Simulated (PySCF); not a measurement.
# The cost of calculations on C2H10GeO3Si

C2H10GeO3Si (SMILES CO[SiH2]OC[O][GeH3]) has 17 atoms, and is taken here as neutral and with spin multiplicity 1. A TDDFT calculation at the PBE0/def2-SVPD level (251 basis functions) needed 35 s in PySCF, on 1 thread of an AMD EPYC 9R14 (Zen 4). Every run below took under a minute.

Neighbour distances include: Ge–O 1.77 Å, Si–O 1.61 to 1.62 Å, C–O 1.38 to 1.39 Å, Ge–H 1.49 to 1.50 Å. TDDFT calculations with polarisability, computed with PySCF 2.14.0 (with in-house routines). Settings: density fitting. Each run used 1 thread of an AMD EPYC 9R14 (Zen 4).

| Method | Basis | Lowest singlet excitation (eV) | HOMO–LUMO gap (eV) | Wall time | Notes |
| --- | --- | --- | --- | --- | --- |
| BHandHLYP | cc-pVDZ (165 functions) | 7.65 | 10.76 | 14 s | 1 singlet |
| PBE0 | def2-SVPD (251 functions) | 6.75 | 8.05 | 35 s | 6 singlets and 2 triplets |

No ratio is drawn from the two times, since the runs differ in settings.

Times are wall-clock times, each measured once on a shared host, where other jobs can slow it. Results belong to these settings; their convergence is not shown here.
